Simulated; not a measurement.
# CH3BNS: results and run times by method

CH3BNS has 7 atoms, and is taken here with a charge of −1 and with spin multiplicity 1. A geometry optimisation at the PBE0-D4/def2-TZVPD level (184 basis functions) finished in 48 s, on 2 threads of an Arm Neoverse V2. Every run below took under a minute.

Neighbour distances at the start include: C–S 1.68 Å, B–S 2.01 Å, B–N 1.32 Å, C–H 1.10 Å. Geometry optimisation, run with an electronic-structure code. Settings: def2-TZVPD (184 functions). PBE0-D4 took 48 s on 2 threads of an Arm Neoverse V2. Result: energy −517.44587 hartree.

Neighbour distances at the start include: C–S 1.25 Å, B–S 1.45 Å, B–N 1.75 Å, C–H 1.10 Å. Geometry optimisation, computed with an electronic-structure code. Settings: def2-SVPD (111 functions). PBE-D4 took 30 s on 2 threads of an Arm Neoverse V2. Result: energy −517.15436 hartree.

The PBE0-D4/def2-TZVPD run was launched with `dft run in.yaml --threads 2 --pin off --events-out ev --progress --plain --max-ram 4352MiB`.

Each time is the wall time of a single run on a host shared with other jobs, which makes it rough. The times of the program are those of a development build of December 2026. Unless noted, its times include a search for a lower state from other starts. Results belong to these settings; their convergence is not shown here.
